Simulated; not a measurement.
# How long does PBE0 take for C5H8BF3N2?

C5H8BF3N2 has 19 atoms, and is taken here as neutral and with spin multiplicity 3, which need not be its ground state. A run at the PBE0-D4/def2-TZVP level (389 basis functions) needed 65 s, on 4 threads of an Arm Neoverse V2. Every run below took under five minutes.

Neighbour distances include: B–F 1.40 to 1.41 Å, C–N 1.36 to 1.46 Å, C–C 1.37 Å, B–C 1.67 Å. Single points, run with an electronic-structure code. Settings: def2-TZVP (389 functions); unrestricted; no search from other starts. Each one ran with 4 threads of an Arm Neoverse V2.

| Method | Energy (hartree) | Wall time | Notes |
| --- | --- | --- | --- |
| PBE-D4 | −628.81521 | 30 s | started from an earlier run |
| r²SCAN-D4 | −629.20435 | 31 s | started from an earlier run |
| PBE0-D4 | −628.84354 | 65 s |  |

No ratio to PBE-D4 is drawn for r²SCAN-D4 or PBE0-D4, because of different settings or a start from an earlier run.

The PBE0-D4 run was launched with `dft run in.yaml --threads 4 --pin off --events-out ev --progress --plain --max-ram 6963MiB`.

Each time is the wall time of a single run on a shared host, where other jobs can slow it. The program was a development build of December 2026, and later builds may differ in speed. Results belong to these settings; their convergence is not shown here.
